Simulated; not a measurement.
# ZnGa63O96 at 3 levels of theory: results, times and hardware

The system is a supercell of composition ZnGa63O96 with a charge of −1 per cell. A run at the HSE06 level (160 atoms, 1×1×1 k mesh) took 36 s, on one NVIDIA H100 GPU and 4 threads of an AMD EPYC 7R13 (Zen 3), building on an earlier run. Every run below took under a minute.

Cell: 160 atoms, edges of 12.456, 12.333 and 11.754 Å, angles of 90°, 103.7° and 90°, 10.96 Å³ per atom. Single points with forces, run with an electronic-structure code. Settings: no spin polarisation. Hardware for each run: one NVIDIA H100 GPU and 4 threads of an AMD EPYC 7R13 (Zen 3).
- PBE (plane waves to 420 eV with PAW (an earlier set); 2×2×2 shifted mesh; started from an earlier run; also populations and analysis of states): 32 s; gap 2.44 eV, largest force 0.029 eV/Å
- r²SCAN (plane waves to 500 eV with PAW (an earlier set); 1×1×1 mesh): 5.4 s; gap 2.38 eV, largest force 0.280 eV/Å
- HSE06 (plane waves to 420 eV with PAW (an earlier set); 1×1×1 mesh; started from an earlier run; also populations and analysis of states): 36 s; gap 3.59 eV, largest force 0.370 eV/Å

No ratio to PBE is drawn for r²SCAN or HSE06, since the runs differ in settings.

Times are wall-clock times, each measured once on a shared host, where other jobs can slow it. Other jobs may have used the GPU too. The times of the program are those of a development build of December 2026. Gaps lie between the cell's highest filled and lowest empty level on the k mesh. Results belong to these settings; their convergence is not shown here.
